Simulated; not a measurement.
The cost of calculations on SiN2H5F

SiN2H5F (SMILES N.[NH2+]=[Si-]F) has 9 atoms, and is taken here as neutral and with spin multiplicity 1. A geometry optimisation at the PBE0-D4/def2-SVP level (85 basis functions) needed 14 s, on 2 threads of an Arm Neoverse V2. Every run below took under a minute.

Neighbour distances: Si–F 1.66 Å, Si–N 1.71 Å, N–H 1.00 to 1.01 Å. No bond of normal length joins SiNH2F and NH3, which come within 2.49 Å. Single points, run with an electronic-structure code. Each one ran with 2 threads of an Arm Neoverse V1.

Method     Basis                    Energy (hartree)  Wall time  Notes
r²SCAN-D4  def2-SVP (85 functions)  −501.52509        1.4 s      no search from other starts
HF         STO-3G (29 functions)    −494.02152        0.12 s

No ratio is drawn from the two times, since the runs differ in settings.

Neighbour distances at the start: Si–F 1.65 Å, Si–N 1.72 Å, N–H 1.01 to 1.04 Å. No bond of normal length joins SiNH2F and NH3, which come within 2.43 Å. Geometry optimisation, run with an electronic-structure code. Settings: def2-SVP (85 functions). PBE0-D4 took 14 s on 2 threads of an Arm Neoverse V2. Result: energy −501.30640 hartree, dipole 2.70 D.

The PBE0-D4/def2-SVP run was launched with:
    dft run input.yaml --threads 2 --pin off --max-ram 3072MiB --backend cpu --events-out ev --progress --plain --runs-dir out

Times are wall-clock times, each measured once on a host shared with other jobs, which makes it rough. The program was a development build of December 2026, and later builds may differ in speed. Unless noted, its times include a search for a lower state from other starts. The results hold for the settings shown, and need not be converged.
